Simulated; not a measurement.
The cost of calculations on CH9N3OSn

CH9N3OSn (SMILES C[O][Sn]([NH2])([NH2])[NH2]) has 15 atoms, and is taken here as neutral and with spin multiplicity 1. A run at the CCSD(T)/def2-SVP level (141 basis functions) took 51 s, on 4 threads of an Arm Neoverse V1. Every run below took under a minute.

Neighbour distances include: Sn–O 1.96 Å, Sn–N 2.00 to 2.02 Å, C–O 1.41 Å, N–H 1.01 Å. Single points, run with an electronic-structure code. Settings: core potential. Each one ran with 4 threads of an Arm Neoverse V1.

Method     Basis                       Energy (hartree)  Correlation energy (hartree)  HOMO–LUMO gap (eV)  Dipole (D)  Wall time  Notes
LDA        def2-TZVPP (331 functions)  −494.83554        –                             4.16                –           2.9 s
BLYP-D4    def2-TZVPP (331 functions)  −497.33722        –                             4.13                –           4.4 s
B97M-V     def2-TZVPP (331 functions)  −497.40956        –                             4.77                –           20 s
r²SCAN-D4  def2-TZVPP (331 functions)  −497.39061        –                             4.90                2.50        11 s       also forces
BHLYP-D4   def2-TZVPP (331 functions)  −497.23856        –                             8.71                –           11 s
HSE06-D4   def2-TZVPP (331 functions)  −497.13543        –                             5.82                –           12 s
PBE0-D4    def2-TZVPP (331 functions)  −497.15212        –                             6.59                –           8.5 s
PBE-QIDH   def2-TZVPP (331 functions)  −496.91427        –                             –                   –           21 s       9 frozen orbitals
MP2        def2-TZVPP (331 functions)  −496.21616        −1.39418                      –                   –           14 s       9 frozen orbitals
RPA@PBE    def2-TZVPP (331 functions)  −496.89005        −2.14784                      –                   –           25 s       9 frozen orbitals
CCSD(T)    def2-SVP (141 functions)    −495.49563        −1.04310                      –                   –           51 s       9 frozen orbitals

With matching settings and hardware, PBE-QIDH/def2-TZVPP took about 7.3 times as long as LDA/def2-TZVPP, MP2/def2-TZVPP about 4.9 times and RPA@PBE/def2-TZVPP about 8.6 times. No ratio to LDA/def2-TZVPP is drawn for r²SCAN-D4/def2-TZVPP or CCSD(T)/def2-SVP, since the runs differ in settings.

The CCSD(T)/def2-SVP run was launched with:
    dft run in.yaml --threads 4 --pin off --events-out ev --progress --plain --max-ram 11315MiB

Times are wall-clock times, each measured once on a shared host, where other jobs can slow it. The program was a development build of December 2026, and later builds may differ in speed. Unless noted, its times include a search for a lower state from other starts. The results hold for the settings shown, and need not be converged.
